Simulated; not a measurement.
Timings for C3H7AlClN: r²SCAN, CCSD(T) and more

C3H7AlClN has 13 atoms, and is taken here as neutral and with spin multiplicity 1. A run at the CCSD(T)/def2-SVP level (127 basis functions) finished in 24 s, on 2 threads of an Intel Xeon at 2.7 GHz. Every run below took under a minute.

Neighbour distances include: C–Cl 1.77 Å, Al–N 2.06 Å, Al–C 2.04 to 2.43 Å, C–N 1.28 to 1.45 Å. Single points, run with an electronic-structure code. Hardware for each run: 2 threads of an Intel Xeon at 2.7 GHz.

Method   Basis                       Energy (hartree)  Correlation energy (hartree)  Wall time  Notes
MP2      def2-TZVPP (306 functions)  −874.60921        −0.98234                      20 s       14 frozen orbitals
CCSD(T)  def2-SVP (127 functions)    −874.06572        −0.87202                      24 s       14 frozen orbitals

No cost ratio is given, since the runs differ in settings.

Another geometry was used too. Neighbour distances include: C–Cl 1.73 Å, Al–N 1.98 Å, Al–C 2.09 to 2.35 Å, C–N 1.29 to 1.44 Å. Single point, run with an electronic-structure code. Settings: def2-SVP (127 functions); no search from other starts. r²SCAN-D4 took 2.9 s on 2 threads of an Intel Xeon at 2.7 GHz. Result: energy −875.40644 hartree.

The CCSD(T)/def2-SVP run was launched with:
    dft run input.yaml --threads 2 --pin off --max-ram 4350MiB --events-out events.jsonl --progress --plain --runs-dir runs

Each time is the wall time of a single run on a shared host, where other jobs can slow it. The times of the program are those of a development build of December 2026. Unless noted, its times include a search for a lower state from other starts. The results hold for the settings shown, and need not be converged.
